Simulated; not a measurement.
# How long does HSE06 take for W18S35F?

The system is a supercell of composition W18S35F with a charge of +1 per cell. A run at the HSE06 level (54 atoms, 1×1×1 shifted k mesh) took 24 s, on one NVIDIA H100 GPU and 2 threads of an AMD EPYC 7R13 (Zen 3), building on an earlier run. Every run below took under a minute.

Cell: 54 atoms, edges of 9.381, 9.381 and 12.165 Å, angles of 90°, 90° and 120°, 17.17 Å³ per atom. Single points with forces, computed with an electronic-structure code. Settings: a 1×1×1 shifted k mesh; no spin polarisation. Each run used one NVIDIA H100 GPU and 2 threads of an AMD EPYC 7R13 (Zen 3).
- LDA (plane waves to 420 eV with PAW (an earlier set)): 4.5 s; gap 1.30 eV, largest force 0.621 eV/Å
- PBE (plane waves to 550 eV with PAW (an earlier set)): 5.8 s; gap 1.35 eV, largest force 0.019 eV/Å
- r²SCAN (plane waves to 500 eV with PAW (an earlier set)): 3.4 s; gap 1.52 eV, largest force 0.303 eV/Å
- HSE06 (plane waves to 420 eV with PAW (an earlier set); started from an earlier run; also populations and analysis of states): 24 s; gap 2.04 eV, largest force 0.534 eV/Å

No ratio to PBE is drawn for r²SCAN or HSE06, since the runs differ in settings. From LDA to HSE06 the gap goes from 1.30 to 2.04 eV.

Each time is the wall time of a single run on a host shared with other jobs, which makes it rough. Other jobs may have used the GPU too. The program was a development build of December 2026, and later builds may differ in speed. Gaps lie between the cell's highest filled and lowest empty level on the k mesh. The 1×1×1 mesh is coarse, and a denser one would cost more. Results belong to these settings; their convergence is not shown here.
